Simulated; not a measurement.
# How long does CCSD(T) take for C2H3MgSi?

C2H3MgSi has 7 atoms, and is taken here with a charge of −1 and with spin multiplicity 1. A run at the CCSD(T)/def2-TZVPPD level (208 basis functions) needed 2.1 min, on 2 threads of an Intel Xeon Platinum 8259CL (Cascade Lake). Every run below took under five minutes.

Neighbour distances include: Mg–Si 2.43 Å, Si–C 1.77 Å, Mg–C 2.08 Å, Si–H 1.51 Å. Single points, run with an electronic-structure code. Settings: def2-TZVPPD (208 functions). Each one ran with 2 threads of an Intel Xeon Platinum 8259CL (Cascade Lake).
- PBE-D4: 4.9 s; energy −567.15040 hartree
- r²SCAN-D4: 7.5 s; energy −567.41832 hartree
- B3LYP-D4: 7.5 s; energy −567.56719 hartree
- PBE0-D4: 8.5 s; energy −567.19108 hartree, HOMO–LUMO gap 1.35 eV
- ωB97M-V: 35 s; energy −567.44068 hartree
- CCSD(T) (8 frozen orbitals): 2.1 min; energy −566.63623 hartree, correlation energy −0.74559 hartree

On like hardware and at like settings, r²SCAN-D4 took about 1.5 times as long as PBE-D4, ωB97M-V about 7.1 times and CCSD(T) about 26 times. The highest filled level lies above zero in at least one run, where the extra charge is then held only by the finite basis.

The CCSD(T) run was launched with `dft run in.yaml --threads 2 --pin off --events-out ev --progress --plain --max-ram 4352MiB`.

Each time is the wall time of a single run on a shared host, where other jobs can slow it. The program was a development build of December 2026, and later builds may differ in speed. Unless noted, its times include a search for a lower state from other starts. The results hold for the settings shown, and need not be converged.
